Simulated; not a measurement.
# C2H7ClSSi: results and run times by method

C2H7ClSSi (SMILES C[SiH](Cl)CS) has 12 atoms, and is taken here as neutral and with spin multiplicity 1. A run at the CCSD(T)/def2-TZVPP level (286 basis functions) needed 4.2 min, on 4 threads of an Arm Neoverse V2. Every run below took under five minutes.

Neighbour distances include: Si–Cl 2.07 Å, C–S 1.82 Å, Si–C 1.85 to 1.87 Å, S–H 1.34 Å. Single points, computed with an electronic-structure code. Hardware for each run: 4 threads of an Arm Neoverse V2.

| Method | Basis | Energy (hartree) | Correlation energy (hartree) | HOMO–LUMO gap (eV) | Dipole (D) | Wall time | Notes |
| --- | --- | --- | --- | --- | --- | --- | --- |
| LDA | def2-TZVPP (286 functions) | −1223.66085 | – | 4.98 | – | 1.7 s |  |
| BLYP-D4 | def2-TZVPP (286 functions) | −1228.40862 | – | 5.01 | – | 2.7 s |  |
| B97M-V | def2-TZVPP (286 functions) | −1228.16049 | – | 5.63 | – | 12 s |  |
| r²SCAN-D4 | def2-TZVPP (286 functions) | −1228.31992 | – | 5.62 | 0.74 | 6.5 s | also forces |
| HSE06-D4 | def2-TZVPP (286 functions) | −1227.92147 | – | 6.44 | – | 4.8 s |  |
| PBE0-D4 | def2-TZVPP (286 functions) | −1227.94903 | – | 7.22 | – | 4.5 s |  |
| r²SCANh-D4 | def2-TZVPP (286 functions) | −1228.31337 | – | 6.41 | – | 7.5 s |  |
| B2PLYP | def2-TZVPP (286 functions) | −1227.99290 | – | – | – | 7.5 s | 17 frozen orbitals |
| MP2 | def2-QZVPP (534 functions) | −1226.86372 | −0.91101 | – | – | 33 s | 17 frozen orbitals |
| RPA@PBE | def2-TZVPP (286 functions) | −1227.29920 | −1.44329 | – | – | 7.0 s | 17 frozen orbitals |
| CCSD(T) | def2-TZVPP (286 functions) | −1226.86576 | −0.94993 | – | – | 4.2 min | 17 frozen orbitals |

On like hardware and at like settings, B2PLYP/def2-TZVPP took about 4.4 times as long as LDA/def2-TZVPP, RPA@PBE/def2-TZVPP about 4.1 times and CCSD(T)/def2-TZVPP about 150 times. No ratio to LDA/def2-TZVPP is drawn for r²SCAN-D4/def2-TZVPP or MP2/def2-QZVPP, since the runs differ in settings.

The CCSD(T)/def2-TZVPP run was launched with `dft run in.yaml --threads 4 --pin off --events-out ev --progress --plain --max-ram 10444MiB`.

Each time is the wall time of a single run on a host shared with other jobs, which makes it rough. The times of the program are those of a development build of December 2026. Unless noted, its times include a search for a lower state from other starts. Results belong to these settings; their convergence is not shown here.
